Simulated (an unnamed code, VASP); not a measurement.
# SiO2: results and run times by method

The system is a crystal of composition SiO2. A run at the G₀W₀@PBEsol level (12 atoms, 2×2×2 k mesh) finished in 5.3 s in the unnamed code, on one NVIDIA H100 GPU and 2 threads of an AMD EPYC 7R13 (Zen 3).

Cell: 12 atoms, space group P4_32_12, edges of 4.976, 4.976 and 6.901 Å, angles of 90°, 14.24 Å³ per atom. Single points, computed with the unnamed code. Settings: no spin polarisation.

| Method | Basis | k mesh | Gap (eV) | Pressure (GPa) | Largest force (eV/Å) | Wall time | Hardware | Notes |
| --- | --- | --- | --- | --- | --- | --- | --- | --- |
| PBE | PAW, 420 eV | 2×2×2 | 5.73 | 4.8 | 0.286 | 0.88 s | 4 threads, Arm Neoverse V1 | also forces and stress |
| r²SCAN | PAW, 500 eV | 6×6×4 | 6.35 | 0.1 | 0.033 | 4.5 s | 1 × NVIDIA H100 + 2 threads, AMD EPYC 7R13 (Zen 3) | also forces, stress, bands on a path and fields on a grid |
| HSE06 | PAW, 420 eV | 4×4×4 | 7.52 | 0.1 | 0.061 | 45 s | 1 × NVIDIA H100 + 2 threads, AMD EPYC 7R13 (Zen 3) | also forces, stress, bands on a path and fields on a grid |
| PBE0 | PAW, 420 eV | 4×4×4 | 8.29 | 0.0 | 0.067 | 41 s | 1 × NVIDIA H100 + 2 threads, AMD EPYC 7R13 (Zen 3) | also forces, stress and bands on a path |
| G₀W₀@PBEsol | PAW, 420 eV | 2×2×2 | 8.57 | – | – | 5.3 s | 1 × NVIDIA H100 + 2 threads, AMD EPYC 7R13 (Zen 3) | 331 empty bands; screening to 90 eV; contour deformation |

No ratio to PBE is drawn for the higher levels, since the runs differ in hardware and settings. The 8.57 eV of G₀W₀@PBEsol is a quasiparticle gap; its starting point has 5.67 eV.

The starting cell is the same as above. Relaxations of cell and atoms, run with the unnamed code. Settings: a 6×6×4 k mesh; no spin polarisation. Hardware for each run: 4 threads of an Intel Xeon 6975P-C (Granite Rapids).

| Method | Basis | Relaxed volume (Å³/atom) | Gap (eV) | Wall time | Notes |
| --- | --- | --- | --- | --- | --- |
| LDA | PAW, 420 eV | 14.03 | 5.55 | 19 s |  |
| r²SCAN | PAW, 500 eV | 14.31 | 6.35 | 31 s | also fields on a grid |

No cost ratio is given, since the runs differ in settings.

The cell is the same as at the start above. Single points with forces, stress and field gradients, run with VASP 6.6.1. Settings: plane waves to 520 eV with PAW (O, Si); no spin polarisation.

| Method | k mesh | Gap (eV) | Pressure (GPa) | Largest force (eV/Å) | Notes |
| --- | --- | --- | --- | --- | --- |
| PBE | 5×5×4 | 5.73 | 4.9 | 0.275 |  |
| r²SCAN | 5×5×4 | 6.35 | 0.3 | 0.020 |  |
| HSE06 | 3×3×3 | 7.52 | 0.0 | 0.082 | PRECFOCK = Fast |

From PBE to r²SCAN the gap goes from 5.73 to 6.35 eV.

Each step of the HSE06 (VASP) run was launched with `mpirun -np 1 vasp_std > vasp.out`.

Times are wall-clock times, each measured once on a host shared with other jobs, which makes it rough. Other jobs may have used the GPU too. The times of the unnamed code are those of a development build of December 2026. Gaps are read on the k mesh, which can miss the band edges. The results hold for the settings shown, and need not be converged.
